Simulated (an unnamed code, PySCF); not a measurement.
# What r²SCAN cost for C2H9BNP

C2H9BNP has 14 atoms, and is taken here as neutral and with spin multiplicity 1.

Neighbour distances include: P–N 2.19 Å, B–P 1.95 Å, C–N 1.27 to 1.44 Å, B–C 1.59 Å. Single points, run with the unnamed code. Each one ran with 2 threads of an Intel Xeon 6975P-C (Granite Rapids).

| Method | Basis | Energy (hartree) | Wall time | Notes |
| --- | --- | --- | --- | --- |
| r²SCAN-D4 | def2-SVP (119 functions) | −502.17772 | 0.96 s | no search from other starts |
| HF | STO-3G (38 functions) | −495.01042 | 0.14 s |  |

No cost ratio is given, since the runs differ in settings.

Neighbour distances include: P–N 2.19 Å, B–P 1.95 Å, C–N 1.27 to 1.44 Å, B–C 1.59 Å. TDDFT calculation with polarisability and fields on a grid, run with PySCF 2.14.0 (with in-house routines). Settings: def2-SVPD (176 functions); density fitting; PBE0 (6 singlets and 2 triplets). Result: lowest singlet excitation 5.10 eV, HOMO–LUMO gap 6.88 eV.

The r²SCAN-D4/def2-SVP run was launched with `dft run input.yaml --threads 2 --pin off --max-ram 4350MiB --events-out events.jsonl --progress --plain --runs-dir runs`.

Each time is the wall time of a single run on a shared host, where other jobs can slow it. The times of the unnamed code are those of a development build of December 2026. Unless noted, its times include a search for a lower state from other starts. The results hold for the settings shown, and need not be converged.
